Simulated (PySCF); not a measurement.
# C6H11 at 2 levels of theory: results, times and hardware

C6H11 (SMILES C[C+]=CCCC) has 17 atoms, and is taken here with a charge of +1 and with spin multiplicity 1. A run at the ωB97X-D3(BJ)/def2-TZVP level (252 basis functions) finished in 15 s in PySCF, on 1 thread of an Arm Neoverse V1. Every run below took under a minute.

Neighbour distances: C–C 1.27 to 1.53 Å, C–H 1.10 to 1.12 Å. TDDFT calculation with polarisability, run with PySCF 2.14.0 (with in-house routines). Settings: def2-SVPD (208 functions); density fitting. CAM-B3LYP (6 singlets) took 25 s on 1 thread of an Arm Neoverse V1. Result: lowest singlet excitation 2.98 eV, HOMO–LUMO gap 7.43 eV.

The geometry is the same as above. Single point, computed with PySCF 2.14.0 (with in-house routines). Settings: def2-TZVP (252 functions); density fitting. ωB97X-D3(BJ) took 15 s on 1 thread of an Arm Neoverse V1. Result: energy −235.12422 hartree, HOMO–LUMO gap 9.58 eV.

Each time is the wall time of a single run on a host shared with other jobs, which makes it rough. Results belong to these settings; their convergence is not shown here.
